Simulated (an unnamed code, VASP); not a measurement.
# Mg2SnO4: results and run times by method

The system is a crystal of composition Mg2SnO4. A run at the r²SCAN level (14 atoms, 5×3×8 k mesh) finished in 16 min in VASP, with 1 MPI rank on an Intel Xeon Platinum 8488C (Sapphire Rapids).

Starting cell: 14 atoms, space group Pbam, edges of 5.240, 9.619 and 3.097 Å, angles of 90°, 11.15 Å³ per atom. Relaxation of the atoms, computed with the unnamed code. Further output: populations and field gradients. Settings: plane waves to 420 eV with PAW; a 5×3×8 k mesh; no spin polarisation. PBE result: gap 2.93 eV.

Cell: 14 atoms, space group Pbam, edges of 5.240, 9.619 and 3.097 Å, angles of 90°, 11.15 Å³ per atom. Single point with forces, stress and field gradients, computed with VASP 6.6.1. Settings: plane waves to 580 eV with PAW (Mg, O, Sn_d); a 5×3×8 k mesh; no spin polarisation. r²SCAN took 16 min with 1 MPI rank on an Intel Xeon Platinum 8488C (Sapphire Rapids). Result: gap 3.58 eV, pressure −1.9 GPa, largest force 0.224 eV/Å.

The time of r²SCAN includes a first step with PBE, which took 4.7 min. A busy host probably lengthened the run of r²SCAN.

Each step of the r²SCAN run was launched with `mpirun -np 1 vasp_std > vasp.out`.

Times are wall-clock times, each measured once on a shared host, where other jobs can slow it. The unnamed code was a development build of December 2026. Gaps are read on the k mesh, which can miss the band edges. Results belong to these settings; their convergence is not shown here.
